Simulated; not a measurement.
# What PBE and HSE06 cost for CH3F5OW

CH3F5OW has 11 atoms, and is taken here with a charge of +1 and with spin multiplicity 2. A run at the HSE06-D3(BJ)/def2-TZVP level (275 basis functions) finished in 34 s, on one NVIDIA H100 GPU and 2 threads of an AMD EPYC 7R13 (Zen 3). Every run below took under a minute.

Neighbour distances: W–F 1.86 to 1.87 Å, W–O 1.83 Å, C–O 1.40 Å, C–H 1.10 Å. Single points, run with an electronic-structure code. Settings: def2-TZVP (275 functions); core potential. Each run used one NVIDIA H100 GPU and 2 threads of an AMD EPYC 7R13 (Zen 3).
- PBE-D4 (unrestricted; no search from other starts; started from an earlier run): 2.3 s; energy −681.04917 hartree
- HSE06-D3(BJ) (restricted open-shell; also forces): 34 s; energy −680.91138 hartree
- LC-ωPBE (unrestricted; no search from other starts; started from an earlier run): 3.5 s; energy −681.21919 hartree
- PBE0-D4 (unrestricted; no search from other starts): 5.5 s; energy −680.94033 hartree

No ratio to PBE-D4 is drawn for HSE06-D3(BJ), LC-ωPBE or PBE0-D4, because of different settings or a start from an earlier run.

The HSE06-D3(BJ) run was launched with `dft run in.yaml --threads 2 --pin off --events-out ev --progress --plain --max-ram 31744MiB --backend cuda --devices 0, --max-vram 18GiB`.

Each time is the wall time of a single run on a shared host, where other jobs can slow it. Other jobs may have used the GPU too. The program was a development build of December 2026, and later builds may differ in speed. Unless noted, its times include a search for a lower state from other starts. The results hold for the settings shown, and need not be converged.
